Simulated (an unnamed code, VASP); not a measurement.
# PBEsol and r²SCAN for PtHgF6

The system is a crystal of composition PtHgF6. A relaxation of cell and atoms at the r²SCAN+rVV10 level (8 atoms, 6×6×6 k mesh) finished in 1.8 min in the unnamed code, on 4 threads of an Arm Neoverse V1.

Starting cell: 8 atoms, space group R-3m, edges of 5.305 Å, angles of 105.2°, 16.26 Å³ per atom. Relaxation of cell and atoms, run with the unnamed code. Further output: fields on a grid. Settings: plane waves to 500 eV with PAW; a 6×6×6 k mesh; no spin polarisation. r²SCAN+rVV10 took 1.8 min on 4 threads of an Arm Neoverse V1. Result: relaxed volume 12.19 Å³/atom, gap 0.99 eV.

The cell is the same as at the start above. Single point with forces, stress and fields on a grid, run with VASP 6.6.1. Settings: plane waves to 600 eV with PAW (F, Hg, Pt); a 4×4×4 k mesh; no spin polarisation; PBEsol. Result: gap 1.80 eV, pressure 0.7 GPa, largest force 0.161 eV/Å.

The r²SCAN+rVV10 run was launched with `dft run input.yaml --threads 4 --pin off --max-ram 4608MiB --backend cpu --events-out ev --progress --plain --runs-dir out`.

Each time is the wall time of a single run on a shared host, where other jobs can slow it. The times of the unnamed code are those of a development build of December 2026. Gaps are read on the k mesh, which can miss the band edges. Results belong to these settings; their convergence is not shown here.
